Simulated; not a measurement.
Timings for SnC47F8: PBEsol and HSE06

The system is a slab of composition SnC47F8. A run at the HSE06 level (56 atoms, 2×2×1 k mesh) finished in 3.9 min, on 7 threads of an Arm Neoverse V2. Every run below took under five minutes.

Starting cell: 56 atoms, edges of 5.026, 5.026 and 25.273 Å, angles of 90°. Relaxation of the atoms, run with an electronic-structure code. Further output: populations. Settings: plane waves to 420 eV with PAW; a 3×3×1 k mesh; no spin polarisation. PBEsol took 3.7 min on 7 threads of an Arm Neoverse V2. Result: gap 1.60 eV.

Cell: 56 atoms, edges of 5.026, 5.026 and 25.273 Å, angles of 90°. Its atoms' positions may differ from those above. Single point with forces, populations and analysis of states, computed with an electronic-structure code. Settings: plane waves to 420 eV with PAW; a 2×2×1 k mesh; no spin polarisation. HSE06 took 3.9 min on 7 threads of an Arm Neoverse V2. Result: gap 2.84 eV, largest force 0.492 eV/Å.

Times are wall-clock times, each measured once on a host shared with other jobs, which makes it rough. The times of the program are those of a development build of December 2026. Gaps lie between the cell's highest filled and lowest empty level on the k mesh. The results hold for the settings shown, and need not be converged.
